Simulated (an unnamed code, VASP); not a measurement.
RbLiMgB4H16: results and run times by method

The system is a periodic cell of composition RbLiMgB4H16. A run at the r²SCAN level (46 atoms, 4×4×4 k mesh) needed 2.8 min in the unnamed code, on 1 thread of an Intel Xeon Platinum 8488C (Sapphire Rapids).

Cell: 46 atoms, space group Aea2, edges of 8.254, 7.847 and 7.847 Å, angles of 74.7°, 90° and 90°, 10.66 Å³ per atom. Single points with forces, stress, populations and field gradients, run with the unnamed code. Settings: a 4×4×4 k mesh; no spin polarisation. Each run used 1 thread of an Intel Xeon Platinum 8488C (Sapphire Rapids).

Method  Basis        Gap (eV)  Pressure (GPa)  Largest force (eV/Å)  Wall time  Notes
PBE     PAW, 420 eV  6.50      0.3             0.109                 88 s
r²SCAN  PAW, 500 eV  7.00      −0.8            0.159                 2.8 min    also fields on a grid

No ratio is drawn from the two times, since the runs differ in settings.

The cell is the same as above. Single point with forces, stress and field gradients, run with VASP 6.6.1. Settings: plane waves to 720 eV with PAW (B, H, Li_sv, Mg, Rb_sv); a 4×4×4 k mesh; no spin polarisation. r²SCAN result: gap 7.01 eV, pressure −0.8 GPa, largest force 0.150 eV/Å.

The r²SCAN (unnamed code) run was launched with:
    dft run input.yaml --threads 1 --pin off --max-ram 2560MiB --backend cpu --events-out ev --progress --plain --runs-dir out

Times are wall-clock times, each measured once on a host shared with other jobs, which makes it rough. The times of the unnamed code are those of a development build of December 2026. Gaps are read on the k mesh, which can miss the band edges. The results hold for the settings shown, and need not be converged.
